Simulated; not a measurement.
# Timings for CH3F2InSe: RPBE and PBE0

CH3F2InSe has 8 atoms, and is taken here with a charge of −1 and with spin multiplicity 2. A run at the PBE0/def2-TZVPD level (257 basis functions) needed 15 s, on 2 threads of an Arm Neoverse V1. Every run below took under a minute.

Neighbour distances: In–Se 2.47 Å, In–F 1.94 to 1.96 Å, C–Se 1.97 Å, C–H 1.10 Å. Single point, computed with an electronic-structure code. Settings: def2-TZVPD (257 functions); unrestricted; no search from other starts; core potential. PBE0 took 15 s on 2 threads of an Arm Neoverse V1. Result: energy −2831.00582 hartree.

Another geometry was used too. Neighbour distances: In–Se 2.75 Å, In–F 2.16 to 2.18 Å, C–Se 2.20 Å, C–H 1.22 Å. The geometry need not be a minimum. Single point, run with an electronic-structure code. Settings: def2-mTZVP (138 functions); unrestricted; core potential. RPBE-D3(BJ) took 7.5 s on 4 threads of an Arm Neoverse V2. Result: energy −2831.44970 hartree.

The PBE0/def2-TZVPD run was launched with `dft run input.yaml --threads 2 --pin off --max-ram 5220MiB --events-out events.jsonl --progress --plain --runs-dir runs`.

Times are wall-clock times, each measured once on a host shared with other jobs, which makes it rough. The program was a development build of December 2026, and later builds may differ in speed. Unless noted, its times include a search for a lower state from other starts. Results belong to these settings; their convergence is not shown here.
